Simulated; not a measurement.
# What PBE and HSE06 cost for W17CuS36

The system is a supercell of composition W17CuS36. A run at the HSE06 level (54 atoms, 1×1×1 shifted k mesh) needed 94 s, on one NVIDIA H100 GPU and 2 threads of an AMD EPYC 7R13 (Zen 3), building on an earlier run.

Cell: 54 atoms, edges of 9.381, 9.381 and 12.165 Å, angles of 90°, 90° and 120°, 17.17 Å³ per atom. Single points with forces, computed with an electronic-structure code. Settings: a 1×1×1 shifted k mesh; spin-polarised; total moment held. Each run used one NVIDIA H100 GPU and 2 threads of an AMD EPYC 7R13 (Zen 3).
- PBE (plane waves to 550 eV with PAW (an earlier set)): 6.4 s; gap 0.30 eV, largest force 0.027 eV/Å, net moment 1.00 μB
- r²SCAN (plane waves to 500 eV with PAW (an earlier set)): 9.3 s; gap 0.38 eV, largest force 0.341 eV/Å, net moment 1.00 μB
- HSE06 (plane waves to 420 eV with PAW (an earlier set); started from an earlier run; also populations, field gradients and analysis of states): 94 s; largest force 0.566 eV/Å

No ratio to PBE is drawn for r²SCAN or HSE06, since the runs differ in settings. At one k point in this cell, the results of HSE06 may be off.

Each time is the wall time of a single run on a shared host, where other jobs can slow it. Other jobs may have used the GPU too. The program was a development build of December 2026, and later builds may differ in speed. With spin, its times can include a search for a lower state. Gaps lie between the cell's highest filled and lowest empty level on the k mesh. The 1×1×1 mesh is coarse, and a denser one would cost more. The results hold for the settings shown, and need not be converged.
